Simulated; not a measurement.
# CH5BFN: results and run times by method

CH5BFN has 9 atoms, and is taken here as neutral and with spin multiplicity 1. A run at the CCSD(T)/def2-TZVPP level (194 basis functions) finished in 72 s, on 2 threads of an Arm Neoverse V1. Every run below took under five minutes.

Neighbour distances include: C–F 1.32 Å, C–N 1.31 Å, B–C 1.55 Å, N–H 1.01 Å. Single points, computed with an electronic-structure code. Each run used 2 threads of an Arm Neoverse V1.

| Method | Basis | Energy (hartree) | Correlation energy (hartree) | HOMO–LUMO gap (eV) | Dipole (D) | Wall time | Notes |
| --- | --- | --- | --- | --- | --- | --- | --- |
| BLYP-D4 | def2-TZVPP (194 functions) | −220.57477 | – | 4.69 | – | 1.9 s |  |
| revPBE-D4 | def2-TZVPP (194 functions) | −220.57207 | – | 4.74 | – | 2.1 s |  |
| B97M-V | def2-TZVPP (194 functions) | −220.58896 | – | 5.31 | – | 7.5 s |  |
| r²SCAN-D4 | def2-TZVPP (194 functions) | −220.51163 | – | 5.22 | 5.58 | 4.5 s | also forces |
| BHLYP-D4 | def2-TZVPP (194 functions) | −220.51673 | – | 9.34 | – | 2.6 s |  |
| HSE06-D4 | def2-TZVPP (194 functions) | −220.37075 | – | 6.18 | – | 2.9 s |  |
| PBE0-D4 | def2-TZVPP (194 functions) | −220.38217 | – | 6.97 | – | 2.6 s |  |
| PBE-QIDH | def2-TZVPP (194 functions) | −220.34360 | – | – | – | 4.6 s | 4 frozen orbitals |
| MP2 | def2-QZVPP (378 functions) | −220.21146 | −0.79523 | – | – | 19 s | 4 frozen orbitals |
| RPA@PBE | def2-TZVPP (194 functions) | −220.55849 | −1.20333 | – | – | 5.5 s | 4 frozen orbitals |
| CCSD(T) | def2-TZVPP (194 functions) | −220.20405 | −0.79785 | – | – | 72 s | 4 frozen orbitals |

With matching settings and hardware, PBE-QIDH/def2-TZVPP took about 2.4 times as long as BLYP-D4/def2-TZVPP, RPA@PBE/def2-TZVPP about 2.8 times and CCSD(T)/def2-TZVPP about 37 times. No ratio to BLYP-D4/def2-TZVPP is drawn for r²SCAN-D4/def2-TZVPP or MP2/def2-QZVPP, since the runs differ in settings.

The CCSD(T)/def2-TZVPP run was launched with `dft run in.yaml --threads 2 --pin off --events-out ev --progress --plain --max-ram 4352MiB`.

Each time is the wall time of a single run on a host shared with other jobs, which makes it rough. The program was a development build of December 2026, and later builds may differ in speed. Unless noted, its times include a search for a lower state from other starts. Results belong to these settings; their convergence is not shown here.
